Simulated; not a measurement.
# Timings for C15H15Cl3MoN3: PBE, MP2 and more

C15H15Cl3MoN3 has 37 atoms, and is taken here as neutral and with spin multiplicity 4, which need not be its ground state. A run at the MP2/def2-SVP level (412 basis functions) took 7.5 s, on one NVIDIA H100 GPU and 4 threads of an AMD EPYC 7R13 (Zen 3), building on an earlier run.

Neighbour distances include: Mo–Cl 2.37 to 2.42 Å, Mo–N 2.18 to 2.20 Å, C–N 1.36 Å, C–C 1.40 Å. Single points, run with an electronic-structure code. Settings: unrestricted; no search from other starts. Each run used one NVIDIA H100 GPU and 4 threads of an AMD EPYC 7R13 (Zen 3).
- PBE-D4 (def2-TZVP, 799 functions; density fitting; core potential; started from an earlier run; also forces): 13 s; energy −2192.81664 hartree, dipole 7.09 D
- revPBE-D4 (def2-TZVP, 799 functions; density fitting; core potential; started from an earlier run): 6.5 s; energy −2193.98240 hartree
- r²SCAN-D4 (def2-TZVP, 799 functions; density fitting; core potential; started from an earlier run): 12 s; energy −2193.78882 hartree
- HF (STO-3G, 159 functions): 1.9 s; energy −6031.16194 hartree
- PBE0-D4 (def2-TZVP, 799 functions; density fitting; core potential; started from an earlier run): 8.5 s; energy −2192.93230 hartree
- MP2 (def2-SVP, 412 functions; 33 frozen orbitals; core potential; started from an earlier run): 7.5 s; energy −2188.46365 hartree, correlation energy −3.03332 hartree

No ratio to PBE-D4/def2-TZVP is drawn for r²SCAN-D4/def2-TZVP, PBE0-D4/def2-TZVP or MP2/def2-SVP, since the runs differ in settings. ⟨S²⟩ of the unrestricted determinant reaches 6.73, against 3.75 for a pure spin state.

The MP2/def2-SVP run was launched with `dft run in.yaml --threads 4 --pin off --events-out ev --progress --plain --max-ram 46080MiB --backend cuda --devices 0, --max-vram 37GiB`.

Times are wall-clock times, each measured once on a shared host, where other jobs can slow it. Other jobs may have used the GPU too. The times of the program are those of a development build of December 2026. The results hold for the settings shown, and need not be converged.
